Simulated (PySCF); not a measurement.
Timings for C5H4F4O2: ωB97X-D and PBE0

C5H4F4O2 (SMILES FC(F)OC1(OC(F)F)C=C1) has 15 atoms, and is taken here as neutral and with spin multiplicity 1. An NMR calculation at the PBE0/pcSseg-1 level (207 basis functions) needed 31 s in PySCF, on 1 thread of an Arm Neoverse V2. Every run below took under five minutes.

Neighbour distances: C–F 1.33 to 1.35 Å, C–O 1.36 to 1.40 Å, C–C 1.31 to 1.46 Å, C–H 1.09 to 1.10 Å. NMR calculations, computed with PySCF 2.14.0 (with in-house routines). Settings: density fitting. Each run used 1 thread of an Arm Neoverse V2.

Method   Basis                     Mean C shielding (ppm)  Mean H shielding (ppm)  HOMO–LUMO gap (eV)  Wall time  Notes
PBE0     pcSseg-1 (207 functions)  69.1                    23.93                   8.07                31 s       continuum solvent, chloroform; also field gradients
ωB97X-D  pcSseg-2 (452 functions)  65.2                    24.16                   11.65               2.4 min

No ratio is drawn from the two times, since the runs differ in settings.

Times are wall-clock times, each measured once on a shared host, where other jobs can slow it. The results hold for the settings shown, and need not be converged.
